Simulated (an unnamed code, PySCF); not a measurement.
Ge2NH7: results and run times by method

Ge2NH7 has 10 atoms, and is taken here as neutral and with spin multiplicity 1. A run at the CCSD(T)/def2-TZVP level (169 basis functions) finished in 57 s in the unnamed code, on 4 threads of an Intel Xeon at 2.5 GHz, building on an earlier run.

Neighbour distances: Ge–N 1.83 to 1.84 Å, Ge–H 1.54 to 1.55 Å, N–H 1.02 Å. Single points, computed with the unnamed code. Settings: no search from other starts. Each one ran with 4 threads of an Intel Xeon at 2.5 GHz.

Method      Basis                      Energy (hartree)  Correlation energy (hartree)  HOMO–LUMO gap (eV)  Wall time  Notes
BLYP-D4     def2-TZVP (169 functions)  −4213.07664       –                             4.86                2.2 s      started from an earlier run
PBE-D4      def2-TZVP (169 functions)  −4212.27829       –                             4.90                2.3 s      started from an earlier run
B97M-V      def2-TZVP (169 functions)  −4212.20821       –                             5.49                7.0 s      started from an earlier run
r²SCAN-D4   def2-TZVP (169 functions)  −4212.93666       –                             5.55                3.8 s      started from an earlier run
HF          6-31G (77 functions)       −4208.53226       –                             13.24               1.2 s
BHLYP-D4    def2-TZVP (169 functions)  −4212.92230       –                             9.15                3.9 s      started from an earlier run
PBE0-D4     def2-TZVP (169 functions)  −4212.39872       –                             7.08                3.8 s      started from an earlier run
r²SCAN0-D4  def2-TZVP (169 functions)  −4212.89352       –                             7.49                5.5 s      started from an earlier run
RPA@PBE     def2-TZVP (169 functions)  −4210.38981       −1.17355                      –                   4.9 s      19 frozen orbitals; started from an earlier run
CCSD(T)     def2-TZVP (169 functions)  −4210.06635       −0.77970                      –                   57 s       19 frozen orbitals; started from an earlier run

No ratio to PBE-D4/def2-TZVP is drawn for the higher levels, because of a start from an earlier run.

Another geometry was used too. Neighbour distances: Ge–N 1.84 Å, Ge–H 1.54 to 1.55 Å, N–H 1.01 Å. Single points, run with PySCF 2.14.0. Each one ran with 1 thread of an Intel Xeon at 2.5 GHz (Skylake/Cascade Lake).

Method   Basis                     Energy (hartree)  Correlation energy (hartree)  HOMO–LUMO gap (eV)  Dipole (D)  Notes
HF       def2-SVP (113 functions)  −4208.68998       –                             13.92               0.74        also forces
PBE0     def2-SVP (113 functions)  −4211.80224       –                             7.35                0.70        also forces
B2PLYP   cc-pVTZ (214 functions)   −4212.24476       –                             –                   –           19 frozen orbitals
MP2      STO-3G (48 functions)     −4161.48601       −0.12768                      –                   –           19 frozen orbitals; also forces
CCSD(T)  cc-pVDZ (103 functions)   −4209.67416       −0.48184                      –                   –           19 frozen orbitals

No ratio to HF/def2-SVP is drawn for the higher levels, because of different settings or possibly different loads on the hosts.

The CCSD(T)/def2-TZVP run was launched with:
    dft run in.yaml --threads 4 --pin off --events-out ev --progress --plain --max-ram 3916MiB

Each time is the wall time of a single run on a host shared with other jobs, which makes it rough. The times of the unnamed code are those of a development build of December 2026. Results belong to these settings; their convergence is not shown here.
